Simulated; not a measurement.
# C13H12Co2O6: results and run times by method

C13H12Co2O6 has 33 atoms, and is taken here with a charge of −1 and with spin multiplicity 2. A run at the PBE0-D4/def2-TZVP level (751 basis functions) took 33 s, on one NVIDIA H100 GPU and 2 threads of an AMD EPYC 7R13 (Zen 3). Every run below took under a minute.

Neighbour distances include: Co–Co 2.44 Å, Co–C 1.75 to 1.97 Å, C–O 1.15 Å, C–C 1.35 to 1.54 Å. Single points, computed with an electronic-structure code. Settings: def2-TZVP (751 functions); unrestricted; no search from other starts; density fitting. Each one ran with one NVIDIA H100 GPU and 2 threads of an AMD EPYC 7R13 (Zen 3).

| Method | Energy (hartree) | Wall time | Notes |
| --- | --- | --- | --- |
| PBE-D4 | −3718.67744 | 22 s | started from an earlier run |
| B97M-V | −3719.40050 | 34 s | started from an earlier run |
| PBE0-D4 | −3718.53263 | 33 s |  |

No ratio to PBE-D4 is drawn for B97M-V or PBE0-D4, because of different settings or a start from an earlier run. The highest filled level lies above zero in at least one run, where the extra charge is then held only by the finite basis.

The PBE0-D4 run was launched with `dft run in.yaml --threads 2 --pin off --events-out ev --progress --plain --max-ram 32768MiB --backend cuda --devices 0, --max-vram 18GiB`.

Times are wall-clock times, each measured once on a host shared with other jobs, which makes it rough. Other jobs may have used the GPU too. The times of the program are those of a development build of December 2026. The results hold for the settings shown, and need not be converged.
